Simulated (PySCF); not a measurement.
# What PBE and B3LYP cost for C3H6FNSi

C3H6FNSi (SMILES N[SiH2]C#CCF) has 12 atoms, and is taken here as neutral and with spin multiplicity 1. An NMR calculation at the B3LYP/pcSseg-1 level (139 basis functions) finished in 11 s in PySCF, on 1 thread of an Arm Neoverse V1. Every run below took under a minute.

Neighbour distances include: Si–N 1.73 Å, Si–C 1.85 Å, C–F 1.37 Å, C–C 1.22 to 1.46 Å. NMR calculations, run with PySCF 2.14.0 (with in-house routines). Settings: pcSseg-1 (139 functions); density fitting. Each run used 1 thread of an Arm Neoverse V1.
- OPBE: 16 s; mean C shielding 96.7 ppm, mean H shielding 27.82 ppm, HOMO–LUMO gap 4.87 eV
- PBE: 16 s; mean C shielding 87.9 ppm, mean H shielding 27.75 ppm, HOMO–LUMO gap 4.74 eV
- B3LYP: 11 s; mean C shielding 87.6 ppm, mean H shielding 28.06 ppm, HOMO–LUMO gap 6.64 eV
- CAM-B3LYP: 15 s; mean C shielding 89.5 ppm, mean H shielding 28.03 ppm, HOMO–LUMO gap 9.62 eV
- PBE0: 11 s; mean C shielding 92.3 ppm, mean H shielding 27.92 ppm, HOMO–LUMO gap 7.11 eV

At the same numerical settings on the same kind of machine, PBE0 took about 0.70 times as long as PBE. A ratio under one can come from fewer iterations or a quieter host.

Each time is the wall time of a single run on a host shared with other jobs, which makes it rough. The results hold for the settings shown, and need not be converged.
